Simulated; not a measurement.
The cost of calculations on CH5BFSi

CH5BFSi has 9 atoms, and is taken here as neutral and with spin multiplicity 2. A run at the r²SCAN-D4/def2-SVP level (85 basis functions) finished in 2.7 s, on 2 threads of an Arm Neoverse V1. Every run below took under ten seconds.

Neighbour distances include: Si–F 1.64 Å, B–C 1.53 Å, Si–H 1.48 Å, C–H 1.09 to 1.12 Å. No bond of normal length joins CH4B and SiHF, which come within 2.29 Å. Single points, computed with an electronic-structure code. Settings: unrestricted. Hardware for each run: 2 threads of an Arm Neoverse V1.

Method     Basis                    Energy (hartree)  Wall time  Notes
r²SCAN-D4  def2-SVP (85 functions)  −454.84990        2.7 s      no search from other starts
HF         STO-3G (29 functions)    −448.17370        0.20 s

No ratio is drawn from the two times, since the runs differ in settings.

The r²SCAN-D4/def2-SVP run was launched with:
    dft run input.yaml --threads 2 --pin off --max-ram 4350MiB --events-out events.jsonl --progress --plain --runs-dir runs

Each time is the wall time of a single run on a host shared with other jobs, which makes it rough. The times of the program are those of a development build of December 2026. Unless noted, its times include a search for a lower state from other starts. The results hold for the settings shown, and need not be converged.
